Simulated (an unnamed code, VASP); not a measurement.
# The cost of calculations on CaLa2Te4

The system is a crystal of composition CaLa2Te4. A relaxation of cell and atoms at the r²SCAN+rVV10 level (7 atoms, 4×4×6 k mesh) took 2.6 min in the unnamed code, on 4 threads of an Arm Neoverse V2.

Starting cell: 7 atoms, space group P-42m, edges of 7.746, 7.746 and 4.126 Å, angles of 90°, 35.36 Å³ per atom. Relaxation of cell and atoms, computed with the unnamed code. Settings: plane waves to 500 eV with PAW; a 4×4×6 k mesh; no spin polarisation. r²SCAN+rVV10 took 2.6 min on 4 threads of an Arm Neoverse V2. Result: relaxed volume 37.33 Å³/atom, gap 1.32 eV.

The cell is the same as at the start above. Single point with forces, stress and fields on a grid, computed with VASP 6.6.1. Settings: plane waves to 500 eV with PAW (Ca_sv, La, Te); a 4×4×4 k mesh; no spin polarisation; PBEsol with 1 MPI rank on an Intel Xeon. Result: gap 0.85 eV, pressure 0.0 GPa, largest force 0.015 eV/Å.

The r²SCAN+rVV10 run was launched with `dft run input.yaml --threads 4 --pin off --max-ram 4608MiB --backend cpu --events-out ev --progress --plain --runs-dir out`.

Each time is the wall time of a single run on a shared host, where other jobs can slow it. The unnamed code was a development build of December 2026, and later builds may differ in speed. Gaps are read on the k mesh, which can miss the band edges. Results belong to these settings; their convergence is not shown here.
